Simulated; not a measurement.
# C7H10Cl3HfN at 3 levels of theory: results, times and hardware

C7H10Cl3HfN has 22 atoms, and is taken here with a charge of +1 and with spin multiplicity 2. A run at the PBE0-D4/def2-TZVP level (459 basis functions) needed 13 s, on one NVIDIA H100 GPU and 2 threads of an AMD EPYC 7R13 (Zen 3).

Neighbour distances include: Hf–Cl 2.38 to 2.39 Å, Hf–C 2.48 to 2.57 Å, C–N 1.37 to 1.45 Å, C–C 1.42 to 1.44 Å. Single points, run with an electronic-structure code. Settings: def2-TZVP (459 functions); unrestricted; no search from other starts; density fitting; core potential. Each run used one NVIDIA H100 GPU and 2 threads of an AMD EPYC 7R13 (Zen 3).
- BLYP-D4 (started from an earlier run): 11 s; energy −1756.15846 hartree
- PBE-D4 (started from an earlier run): 14 s; energy −1755.35258 hartree
- PBE0-D4: 13 s; energy −1755.45830 hartree

No ratio to PBE-D4 is drawn for PBE0-D4, since the runs differ in settings. A busy host probably lengthened the runs of BLYP-D4, PBE-D4 and PBE0-D4.

The PBE0-D4 run was launched with `dft run in.yaml --threads 2 --pin off --events-out ev --progress --plain --max-ram 32768MiB --backend cuda --devices 0, --max-vram 18GiB`.

Times are wall-clock times, each measured once on a shared host, where other jobs can slow it. Other jobs may have used the GPU too. The program was a development build of December 2026, and later builds may differ in speed. Results belong to these settings; their convergence is not shown here.
